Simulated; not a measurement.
# What ωB97X-V and PBE0-DH cost for C2H9ClInP

C2H9ClInP (SMILES [CH3][In-]([CH3])([PH3+])[Cl]) has 14 atoms, and is taken here as neutral and with spin multiplicity 3, which need not be its ground state. A run at the PBE0-DH/def2-SVP level (135 basis functions) needed 57 s, on 4 threads of an Arm Neoverse V1. Every run below took under ten minutes.

Neighbour distances include: In–Cl 2.42 Å, In–P 2.82 Å, In–C 2.14 Å, P–H 1.41 to 1.42 Å. Single point, run with an electronic-structure code. Settings: def2-TZVPD (300 functions); unrestricted; core potential. ωB97X-V took 7.5 min on 4 threads of an Arm Neoverse V1. Result: energy −1073.02708 hartree.

Another geometry was used too. Neighbour distances include: In–Cl 2.48 Å, In–P 2.79 Å, In–C 2.08 to 2.22 Å, P–H 1.44 to 1.45 Å. The geometry need not be a minimum. Single point with forces, computed with an electronic-structure code. Settings: def2-SVP (135 functions); unrestricted; core potential. PBE0-DH (16 frozen orbitals) took 57 s on 4 threads of an Arm Neoverse V1. Result: energy −1072.29001 hartree.

The PBE0-DH/def2-SVP run was launched with `dft run in.yaml --threads 4 --pin off --events-out ev --progress --plain --max-ram 11315MiB`.

Each time is the wall time of a single run on a shared host, where other jobs can slow it. The program was a development build of December 2026, and later builds may differ in speed. Unless noted, its times include a search for a lower state from other starts. The results hold for the settings shown, and need not be converged.
